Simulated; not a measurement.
# Cd6O6 at 3 levels of theory: results, times and hardware

Cd6O6 has 12 atoms, and is taken here with a charge of −1 and with spin multiplicity 2. A run at the PBE0-D4/def2-SVP level (270 basis functions) needed 19 s, on 4 threads of an AMD EPYC 9R45 (Zen 5). Every run below took under a minute.

Neighbour distances: Cd–Cd 2.71 to 3.25 Å, Cd–O 1.98 to 2.57 Å, O–O 1.41 to 1.46 Å. Single points, run with an electronic-structure code. Settings: def2-SVP (270 functions); unrestricted; no search from other starts; core potential. Each one ran with 4 threads of an AMD EPYC 9R45 (Zen 5).

| Method | Energy (hartree) | Wall time | Notes |
| --- | --- | --- | --- |
| PBE-D4 | −1456.87592 | 6.0 s | started from an earlier run |
| HF | −1449.51070 | 18 s | started from an earlier run |
| PBE0-D4 | −1456.73258 | 19 s |  |

No ratio to PBE-D4 is drawn for PBE0-D4, since the runs differ in settings. ⟨S²⟩ of the unrestricted determinant reaches 0.94, against 0.75 for a pure spin state.

The PBE0-D4 run was launched with `dft run in.yaml --threads 4 --pin off --events-out ev --progress --plain --max-ram 6963MiB`.

Each time is the wall time of a single run on a shared host, where other jobs can slow it. The times of the program are those of a development build of December 2026. The results hold for the settings shown, and need not be converged.
